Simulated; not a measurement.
How long does r²SCAN take for MoAl5?

The system is a crystal of composition MoAl5. A relaxation of cell and atoms at the r²SCAN level (12 atoms, 9×9×4 k mesh) finished in 5.6 min, on 1 thread of an Arm Neoverse N1. Every run below took under ten minutes.

Starting cell: 12 atoms, space group P6_322, edges of 4.911, 4.911 and 8.895 Å, angles of 90°, 90° and 120°, 15.48 Å³ per atom. Relaxations of cell and atoms, run with an electronic-structure code. Settings: no spin polarisation.

Method  Basis        k mesh   Relaxed volume (Å³/atom)  Gap (eV)  Wall time  Hardware
PBE     PAW, 420 eV  12×12×4  15.47                     none      6.1 min    1 thread, Intel Xeon at 2.5 GHz (Skylake/Cascade Lake)
r²SCAN  PAW, 500 eV  9×9×4    15.14                     none      5.6 min    1 thread, Arm Neoverse N1

No ratio is drawn from the two times, since the runs differ in hardware and settings.

The r²SCAN run was launched with:
    dft run input.yaml --threads 1 --pin off --max-ram 2560MiB --backend cpu --events-out ev --progress --plain --runs-dir out

Times are wall-clock times, each measured once on a shared host, where other jobs can slow it. The times of the program are those of a development build of December 2026. The results hold for the settings shown, and need not be converged.
